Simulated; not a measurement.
Timings for HgCd2S3: PBE, r²SCAN and more

The system is a crystal of composition HgCd2S3. A run at the r²SCAN level (6 atoms, 8×8×4 k mesh) took 19 s, on 4 threads of an Intel Xeon 6975P-C (Granite Rapids), building on an earlier run. Every run below took under a minute.

Cell: 6 atoms, space group C2, edges of 4.166, 4.166 and 9.755 Å, angles of 95.7°, 95.7° and 59.1°, 24.06 Å³ per atom. Single points, run with an electronic-structure code. Settings: no spin polarisation. Hardware for each run: 4 threads of an Intel Xeon 6975P-C (Granite Rapids).

Method  Basis        k mesh  Gap (eV)  Pressure (GPa)  Largest force (eV/Å)  Wall time  Notes
LDA     PAW, 420 eV  8×8×4   0.87      −5.4            0.229                 40 s       also forces, stress, bands on a path, DOS, Bader charges, populations and fields on a grid
PBE     PAW, 420 eV  6×6×2   1.04      0.0             0.007                 1.8 s      also forces and stress
r²SCAN  PAW, 500 eV  8×8×4   1.42      –               –                     19 s       started from an earlier run; also bands on a path

No ratio to PBE is drawn for r²SCAN, since the runs differ in settings.

The r²SCAN run was launched with:
    dft run input.yaml --threads 4 --pin off --max-ram 8192MiB --backend cpu --events-out ev --progress --plain --runs-dir out

Times are wall-clock times, each measured once on a shared host, where other jobs can slow it. The program was a development build of December 2026, and later builds may differ in speed. Gaps are read on the k mesh, which can miss the band edges. Results belong to these settings; their convergence is not shown here.
